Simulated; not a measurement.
# GeSi2H8 at 5 levels of theory: results, times and hardware

GeSi2H8 has 11 atoms, and is taken here with a charge of +1 and with spin multiplicity 2. A run at the RPA@PBE0/cc-pVQZ level (426 basis functions) took 49 s, on 4 threads of an Intel Xeon Platinum 8375C (Ice Lake). Every run below took under a minute.

Neighbour distances: Ge–Si 2.38 Å, Si–Si 2.35 Å, Ge–H 1.54 Å, Si–H 1.50 Å. Single points, run with an electronic-structure code. Settings: unrestricted. Each run used 4 threads of an Arm Neoverse V2.

| Method | Basis | Energy (hartree) | Wall time | Notes |
| --- | --- | --- | --- | --- |
| PBE-D4 | def2-TZVP (170 functions) | −2659.82176 | 2.7 s | no search from other starts; started from an earlier run |
| r²SCAN-D4 | def2-TZVP (170 functions) | −2660.37952 | 7.5 s | no search from other starts; started from an earlier run |
| PBE0-D4 | def2-TZVP (170 functions) | −2659.93608 | 4.1 s | no search from other starts; started from an earlier run |
| B2GP-PLYP | def2-SVP (108 functions) | −2659.09464 | 15 s | 19 frozen orbitals; also forces |

No ratio to PBE-D4/def2-TZVP is drawn for r²SCAN-D4/def2-TZVP, PBE0-D4/def2-TZVP or B2GP-PLYP/def2-SVP, because of different settings or a start from an earlier run.

Another geometry was used too. Neighbour distances: Ge–Si 2.34 Å, Si–Si 2.32 Å, Ge–H 1.50 Å, Si–H 1.46 to 1.47 Å. Single point, computed with an electronic-structure code. Settings: cc-pVQZ (426 functions); unrestricted. RPA@PBE0 (19 frozen orbitals) took 49 s on 4 threads of an Intel Xeon Platinum 8375C (Ice Lake). Result: energy −2658.47283 hartree, correlation energy −0.91119 hartree.

The RPA@PBE0/cc-pVQZ run was launched with `dft run input.yaml --threads 4 --pin off --max-ram 10800MiB --backend cpu --events-out ev --progress --plain --runs-dir out`.

Each time is the wall time of a single run on a host shared with other jobs, which makes it rough. The times of the program are those of a development build of December 2026. Unless noted, its times include a search for a lower state from other starts. Results belong to these settings; their convergence is not shown here.
